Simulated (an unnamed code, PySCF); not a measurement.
# How long does CCSD(T) take for C7H6S?

C7H6S (SMILES C#Cc1ccc(C)s1) has 14 atoms, and is taken here as neutral and with spin multiplicity 1. A run at the CCSD(T)/def2-SVP level (146 basis functions) needed 28 s in the unnamed code, on 4 threads of an Arm Neoverse V1.

Neighbour distances: C–S 1.74 to 1.75 Å, C–C 1.20 to 1.49 Å, C–H 1.05 to 1.09 Å. NMR calculations, run with PySCF 2.14.0 (with in-house routines). Settings: density fitting. Hardware for each run: 1 thread of an Intel Xeon 6975P-C (Granite Rapids).
- KT2 (pcSseg-0, 88 functions): mean C shielding 91.2 ppm, mean H shielding 29.07 ppm, HOMO–LUMO gap 3.67 eV
- PBE0 (pcSseg-1, 173 functions; also field gradients and fields on a grid): mean C shielding 80.0 ppm, mean H shielding 27.55 ppm, HOMO–LUMO gap 5.27 eV
- WP04 (6-311+G(2d,p), 260 functions): mean C shielding 74.6 ppm, mean H shielding 28.36 ppm, HOMO–LUMO gap 4.31 eV

No ratio to KT2/pcSseg-0 is drawn for PBE0/pcSseg-1 or WP04/6-311+G(2d,p), since the runs differ in settings.

Another geometry was used too. Neighbour distances: C–S 1.73 to 1.74 Å, C–C 1.21 to 1.49 Å, C–H 1.07 to 1.10 Å. Single points, computed with the unnamed code. Hardware for each run: 4 threads of an Arm Neoverse V1.
- MP2 (def2-TZVPP, 343 functions; 12 frozen orbitals): 9.6 s; energy −667.41019 hartree, correlation energy −1.28012 hartree
- CCSD(T) (def2-SVP, 146 functions; 12 frozen orbitals): 28 s; energy −666.83802 hartree, correlation energy −1.14356 hartree

No cost ratio is given, since the runs differ in settings.

Neighbour distances: C–S 1.74 to 1.75 Å, C–C 1.20 to 1.49 Å, C–H 1.05 to 1.09 Å. Single point, computed with the unnamed code. Settings: def2-SVP (146 functions); no search from other starts. r²SCAN-D4 took 2.1 s on 4 threads of an Arm Neoverse V1. Result: energy −667.96443 hartree.

The CCSD(T)/def2-SVP run was launched with `dft run input.yaml --threads 4 --pin off --max-ram 7830MiB --events-out events.jsonl --progress --plain --runs-dir runs`.

Each time is the wall time of a single run on a host shared with other jobs, which makes it rough. The times of the unnamed code are those of a development build of December 2026. Unless noted, its times include a search for a lower state from other starts. Results belong to these settings; their convergence is not shown here.
